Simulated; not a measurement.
# How long does PBE0 take for C3H6CuNS?

C3H6CuNS has 12 atoms, and is taken here as neutral and with spin multiplicity 3, which need not be its ground state. A run at the PBE0-D4/def2-TZVP level (242 basis functions) took 29 s, on 4 threads of an Arm Neoverse V2. Every run below took under a minute.

Neighbour distances include: Cu–S 2.13 Å, Cu–N 1.82 Å, C–S 1.84 Å, C–N 1.17 Å. Single points, run with an electronic-structure code. Settings: def2-TZVP (242 functions); unrestricted; no search from other starts. Each one ran with 4 threads of an Arm Neoverse V2.
- PBE-D4 (started from an earlier run): 6.0 s; energy −2210.77346 hartree
- r²SCAN-D4 (started from an earlier run): 32 s; energy −2211.25644 hartree
- PBE0-D4: 29 s; energy −2210.79348 hartree

No ratio to PBE-D4 is drawn for r²SCAN-D4 or PBE0-D4, because of different settings or a start from an earlier run.

The PBE0-D4 run was launched with `dft run in.yaml --threads 4 --pin off --events-out ev --progress --plain --max-ram 4787MiB`.

Times are wall-clock times, each measured once on a shared host, where other jobs can slow it. The times of the program are those of a development build of December 2026. Results belong to these settings; their convergence is not shown here.
